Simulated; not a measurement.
How long does CCSD(T) take for SnHIF2?

SnHIF2 has 5 atoms, and is taken here with a charge of +1 and with spin multiplicity 2. A run at the CCSD(T)/def2-TZVPP level (176 basis functions) took 7.5 s, on one NVIDIA H100 GPU and 2 threads of an AMD EPYC 7R13 (Zen 3). Every run below took under five minutes.

Neighbour distances: Sn–I 2.63 Å, Sn–F 1.90 Å, Sn–H 1.69 Å. Single points, computed with an electronic-structure code. Settings: unrestricted; core potential.

Method     Basis                       Energy (hartree)  Correlation energy (hartree)  Wall time  Hardware                                            Notes
PBE-D4     def2-TZVPP (176 functions)  −711.90757        –                             27 s       2 threads, AMD EPYC 7R13 (Zen 3)
r²SCAN-D4  def2-TZVPP (176 functions)  −712.22062        –                             83 s       2 threads, AMD EPYC 7R13 (Zen 3)
B3LYP-D4   def2-TZVPP (176 functions)  −712.27309        –                             30 s       2 threads, AMD EPYC 7R13 (Zen 3)
PBE0-D4    def2-TZVPP (176 functions)  −711.93088        –                             18 s       2 threads, AMD EPYC 7R13 (Zen 3)
ωB97M-V    def2-TZVPP (176 functions)  −711.98762        –                             58 s       2 threads, AMD EPYC 7R13 (Zen 3)
B2PLYP     def2-TZVPP (176 functions)  −711.62065        –                             27 s       2 threads, AMD EPYC 7R13 (Zen 3)                    10 frozen orbitals
MP2        def2-QZVPP (308 functions)  −711.03208        −1.70966                      10 s       1 × NVIDIA H100 + 2 threads, AMD EPYC 7R13 (Zen 3)  10 frozen orbitals
CCSD(T)    def2-TZVPP (176 functions)  −710.58979        −1.28353                      7.5 s      1 × NVIDIA H100 + 2 threads, AMD EPYC 7R13 (Zen 3)  10 frozen orbitals

No ratio to PBE-D4/def2-TZVPP is drawn for the higher levels, because of different hardware or settings or searches for a lower state.

The CCSD(T)/def2-TZVPP run was launched with:
    dft run in.yaml --threads 2 --pin off --events-out ev --progress --plain --max-ram 20480MiB --backend cuda --devices 0, --max-vram 18GiB

Times are wall-clock times, each measured once on a shared host, where other jobs can slow it. Other jobs may have used the GPU too. The times of the program are those of a development build of December 2026. Unless noted, its times include a search for a lower state from other starts. Results belong to these settings; their convergence is not shown here.
